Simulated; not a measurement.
# What HF and r²SCAN cost for InSiNH8O3

InSiNH8O3 has 14 atoms, and is taken here as neutral and with spin multiplicity 1. A run at the r²SCAN-D4/def2-SVP level (140 basis functions) needed 4.8 s, on 2 threads of an Arm Neoverse V1. Every run below took under ten seconds.

Neighbour distances include: In–Si 2.97 Å, In–O 1.95 to 2.56 Å, In–N 2.32 Å, Si–O 1.58 to 1.68 Å. Single points, run with an electronic-structure code. Hardware for each run: 2 threads of an Arm Neoverse V1.

| Method | Basis | Energy (hartree) | HOMO–LUMO gap (eV) | Wall time | Notes |
| --- | --- | --- | --- | --- | --- |
| r²SCAN-D4 | def2-SVP (140 functions) | −764.57921 | 6.12 | 4.8 s | no search from other starts; core potential |
| HF | STO-3G (64 functions) | −6248.49268 | – | 0.91 s |  |

No ratio is drawn from the two times, since the runs differ in settings.

The r²SCAN-D4/def2-SVP run was launched with `dft run input.yaml --threads 2 --pin off --max-ram 6090MiB --events-out events.jsonl --progress --plain --runs-dir runs`.

Times are wall-clock times, each measured once on a host shared with other jobs, which makes it rough. The program was a development build of December 2026, and later builds may differ in speed. Unless noted, its times include a search for a lower state from other starts. Results belong to these settings; their convergence is not shown here.
